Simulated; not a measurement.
# What PBE and CCSD(T) cost for C2H14N4STi

C2H14N4STi has 22 atoms, and is taken here as neutral and with spin multiplicity 1. A run at the CCSD(T)/def2-TZVPP level needed 54 s, on one NVIDIA H100 GPU and 4 threads of an AMD EPYC 7R13 (Zen 3). Every run below took under a minute.

Neighbour distances include: Ti–N 1.87 to 1.91 Å, Ti–C 2.94 Å, C–N 1.44 Å, S–H 1.35 to 1.37 Å. No bond of normal length joins C2H12N4Ti and H2S, which come within 2.11 Å. Single points, computed with an electronic-structure code. Settings: def2-TZVPP. Each one ran with one NVIDIA H100 GPU and 4 threads of an AMD EPYC 7R13 (Zen 3).

| Method | Energy (hartree) | Dipole (D) | Wall time | Notes |
| --- | --- | --- | --- | --- |
| PBE-D4 | −1550.82552 | 2.16 | 4.5 s | also forces |
| r²SCAN-D4 | −1551.35336 | 2.20 | 6.5 s | also forces |
| B3LYP-D4 | −1551.65207 | 2.10 | 4.2 s | also forces |
| PBE0-D4 | −1550.88087 | 2.16 | 5.5 s | also forces |
| ωB97M-V | −1551.33017 | 2.06 | 6.7 s | also forces |
| B2PLYP | −1551.02181 | – | 5.8 s |  |
| MP2 | −1549.71558 | – | 3.6 s |  |
| CCSD(T) | −1549.87098 | – | 54 s |  |

No ratio to PBE-D4 is drawn for the higher levels, because of different settings or a GPU on a shared host.

Times are wall-clock times, each measured once on a shared host, where other jobs can slow it. Other jobs may have used the GPU too. The program was a development build of December 2026, and later builds may differ in speed. Unless noted, its times include a search for a lower state from other starts. Results belong to these settings; their convergence is not shown here.
